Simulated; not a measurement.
What PBE and CCSD(T) cost for CH8BFSi2

CH8BFSi2 (SMILES BC(F)([SiH3])[SiH3]) has 13 atoms, and is taken here as neutral and with spin multiplicity 1. A run at the CCSD(T)/def2-TZVPP level (289 basis functions) finished in 3.1 min, on 4 threads of an Arm Neoverse V2.

Neighbour distances include: Si–C 1.91 Å, C–F 1.41 Å, B–C 1.52 Å, Si–H 1.48 Å. Single points, run with an electronic-structure code. Each run used 4 threads of an Arm Neoverse V2.

Method     Basis                       Energy (hartree)  Correlation energy (hartree)  HOMO–LUMO gap (eV)  Dipole (D)  Wall time  Notes
PBE-D4     def2-TZVPP (289 functions)  −746.14065        –                             4.59                1.29        2.8 s      also forces
r²SCAN-D4  def2-TZVPP (289 functions)  −746.50149        –                             5.22                1.33        5.0 s      also forces
B3LYP-D4   def2-TZVPP (289 functions)  −746.71431        –                             6.53                1.42        6.0 s      also forces
PBE0-D4    def2-TZVPP (289 functions)  −746.21542        –                             6.94                –           3.3 s
ωB97X-V    def2-TZVPP (289 functions)  −746.50162        –                             11.45               –           9.0 s
B2PLYP     def2-TZVPP (289 functions)  −746.27315        –                             –                   –           6.0 s      13 frozen orbitals
MP2        def2-QZVPP (551 functions)  −745.42576        −0.83562                      –                   –           25 s       13 frozen orbitals
CCSD(T)    def2-TZVPP (289 functions)  −745.43338        −0.86871                      –                   –           3.1 min    13 frozen orbitals

At the same numerical settings on the same kind of machine, r²SCAN-D4/def2-TZVPP took about 1.8 times as long as PBE-D4/def2-TZVPP, and B3LYP-D4/def2-TZVPP about 2.1 times. No ratio to PBE-D4/def2-TZVPP is drawn for the other higher levels, since the runs differ in settings.

The CCSD(T)/def2-TZVPP run was launched with:
    dft run in.yaml --threads 4 --pin off --events-out ev --progress --plain --max-ram 10444MiB

Each time is the wall time of a single run on a shared host, where other jobs can slow it. The program was a development build of December 2026, and later builds may differ in speed. Unless noted, its times include a search for a lower state from other starts. The results hold for the settings shown, and need not be converged.
